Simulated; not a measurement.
# The cost of calculations on CHCuFLiSi

CHCuFLiSi has 6 atoms, and is taken here as neutral and with spin multiplicity 1. A run at the r²SCAN-D4/def2-SVP level (91 basis functions) needed 3.6 s, on 2 threads of an Intel Xeon at 2.5 GHz (Skylake/Cascade Lake). Every run below took under ten seconds.

Neighbour distances include: Cu–Si 2.21 Å, Si–C 1.71 Å, Li–Si 2.73 Å, Li–F 1.59 Å. Single points, computed with an electronic-structure code. Each run used 2 threads of an Intel Xeon at 2.5 GHz (Skylake/Cascade Lake).

| Method | Basis | Energy (hartree) | Wall time | Notes |
| --- | --- | --- | --- | --- |
| r²SCAN-D4 | def2-SVP (91 functions) | −2075.49221 | 3.6 s | no search from other starts |
| HF | STO-3G (43 functions) | −2049.12841 | 7.5 s |  |

No cost ratio is given, since the runs differ in settings.

The r²SCAN-D4/def2-SVP run was launched with `dft run input.yaml --threads 2 --pin off --max-ram 4350MiB --events-out events.jsonl --progress --plain --runs-dir runs`.

Times are wall-clock times, each measured once on a shared host, where other jobs can slow it. The program was a development build of December 2026, and later builds may differ in speed. Unless noted, its times include a search for a lower state from other starts. Results belong to these settings; their convergence is not shown here.
